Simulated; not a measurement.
# How long does r²SCAN take for CH4AlGeN?

CH4AlGeN has 8 atoms, and is taken here as neutral and with spin multiplicity 1. A run at the r²SCAN-D4/def2-SVP level (98 basis functions) needed 3.3 s, on 2 threads of an Intel Xeon at 2.5 GHz (Skylake/Cascade Lake). Every run below took under ten seconds.

Neighbour distances include: Al–Ge 2.37 Å, Ge–C 2.06 Å, Al–C 2.28 Å, C–N 1.16 Å. No bond of normal length joins CH2AlGeN, H and H, which come within 0.80 Å. Single points, computed with an electronic-structure code. Hardware for each run: 2 threads of an Intel Xeon at 2.5 GHz (Skylake/Cascade Lake).

| Method | Basis | Energy (hartree) | HOMO–LUMO gap (eV) | Wall time | Notes |
| --- | --- | --- | --- | --- | --- |
| r²SCAN-D4 | def2-SVP (98 functions) | −2414.10585 | 3.53 | 3.3 s | no search from other starts |
| HF | STO-3G (41 functions) | −2384.08408 | – | 0.64 s |  |

No cost ratio is given, since the runs differ in settings.

The r²SCAN-D4/def2-SVP run was launched with `dft run input.yaml --threads 2 --pin off --max-ram 4350MiB --events-out events.jsonl --progress --plain --runs-dir runs`.

Times are wall-clock times, each measured once on a host shared with other jobs, which makes it rough. The times of the program are those of a development build of December 2026. Unless noted, its times include a search for a lower state from other starts. Results belong to these settings; their convergence is not shown here.
